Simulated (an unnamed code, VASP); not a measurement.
# Timings for Ba2OsH6: r²SCAN

The system is a crystal of composition Ba2OsH6. A relaxation of cell and atoms at the r²SCAN+rVV10 level (9 atoms, 6×6×4 k mesh) needed 37 min in VASP, with 1 MPI rank on an Intel Xeon.

Starting cell: 9 atoms, space group P4/mmm, edges of 3.714, 3.714 and 8.222 Å, angles of 90°, 12.60 Å³ per atom. Relaxation of cell and atoms, computed with VASP 6.6.1. Settings: plane waves to 660 eV with PAW (Ba_sv, H, Os); a 6×6×4 k mesh; no spin polarisation. r²SCAN+rVV10 took 37 min with 1 MPI rank on an Intel Xeon. Result: relaxed volume 13.19 Å³/atom, gap 0.34 eV.

The time of r²SCAN+rVV10 includes a first relaxation with PBE, which took 6.3 min.

Starting cell: 9 atoms, space group P4/mmm, edges of 4.076, 4.076 and 7.974 Å, angles of 90°, 14.72 Å³ per atom. Relaxation of cell and atoms, run with the unnamed code. Settings: plane waves to 420 eV with PAW; a 6×6×4 k mesh; no spin polarisation. PBEsol result: relaxed volume 12.60 Å³/atom, no gap.

Each step of the r²SCAN+rVV10 run was launched with `mpirun -np 1 vasp_std > vasp.out`.

Times are wall-clock times, each measured once on a shared host, where other jobs can slow it. Gaps are read on the k mesh, which can miss the band edges. The results hold for the settings shown, and need not be converged.
